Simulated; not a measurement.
# Timings for Zr2B2: PBE, RPA@PBE and more

Zr2B2 has 4 atoms, and is taken here as neutral and with spin multiplicity 5, which need not be its ground state. A run at the RPA@PBE/def2-TZVP level (142 basis functions) finished in 4.4 s, on 4 threads of an AMD EPYC 7R43 (Zen 3), building on an earlier run.

Neighbour distances: Zr–Zr 2.69 Å, Zr–B 2.20 Å, B–B 1.59 Å. Single points, computed with an electronic-structure code. Settings: def2-TZVP (142 functions); unrestricted; no search from other starts; core potential; started from an earlier run. Each one ran with 4 threads of an AMD EPYC 7R43 (Zen 3).

| Method | Energy (hartree) | Correlation energy (hartree) | Wall time | Notes |
| --- | --- | --- | --- | --- |
| PBE-D4 | −143.55392 | – | 2.5 s |  |
| r²SCAN-D4 | −143.59856 | – | 12 s |  |
| PBE0-D4 | −143.48698 | – | 7.0 s |  |
| r²SCANh-D4 | −143.56087 | – | 13 s |  |
| ωB97X-V | −143.44205 | – | 28 s |  |
| PBE-QIDH | −143.31731 | – | 9.0 s | 2 frozen orbitals |
| RPA@PBE | −143.31772 | −1.23520 | 4.4 s | 2 frozen orbitals |

No ratio to PBE-D4 is drawn for the higher levels, because of a start from an earlier run. ⟨S²⟩ of the unrestricted determinant reaches 6.25, against 6.00 for a pure spin state.

The RPA@PBE run was launched with `dft run in.yaml --threads 4 --pin off --events-out ev --progress --plain --max-ram 3916MiB`.

Times are wall-clock times, each measured once on a host shared with other jobs, which makes it rough. The program was a development build of December 2026, and later builds may differ in speed. Results belong to these settings; their convergence is not shown here.
